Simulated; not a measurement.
# How long does PBE0 take for Na3O2?

Na3O2 has 5 atoms, and is taken here as neutral and with spin multiplicity 2. A run at the PBE0-D4/def2-TZVP level (158 basis functions) took 3.4 s, on 4 threads of an Arm Neoverse V2, building on an earlier run.

Neighbour distances: Na–Na 3.50 to 3.51 Å, Na–O 2.18 Å, O–O 1.59 Å. Single points, run with an electronic-structure code. Settings: def2-TZVP (158 functions); unrestricted; no search from other starts; started from an earlier run. Each run used 4 threads of an Arm Neoverse V2.
- PBE-D4 (also forces): 3.0 s; energy −636.89362 hartree, dipole 0.03 D
- r²SCAN-D4: 6.5 s; energy −637.22424 hartree
- HF: 3.8 s; energy −635.31664 hartree
- LC-ωPBE: 8.0 s; energy −637.07286 hartree
- PBE0-D4: 3.4 s; energy −636.91373 hartree

No ratio to PBE-D4 is drawn for r²SCAN-D4, LC-ωPBE or PBE0-D4, since the runs differ in settings. ⟨S²⟩ of the unrestricted determinant reaches 1.03, against 0.75 for a pure spin state.

The PBE0-D4 run was launched with `dft run in.yaml --threads 4 --pin off --events-out ev --progress --plain --max-ram 3916MiB`.

Each time is the wall time of a single run on a host shared with other jobs, which makes it rough. The times of the program are those of a development build of December 2026. Results belong to these settings; their convergence is not shown here.
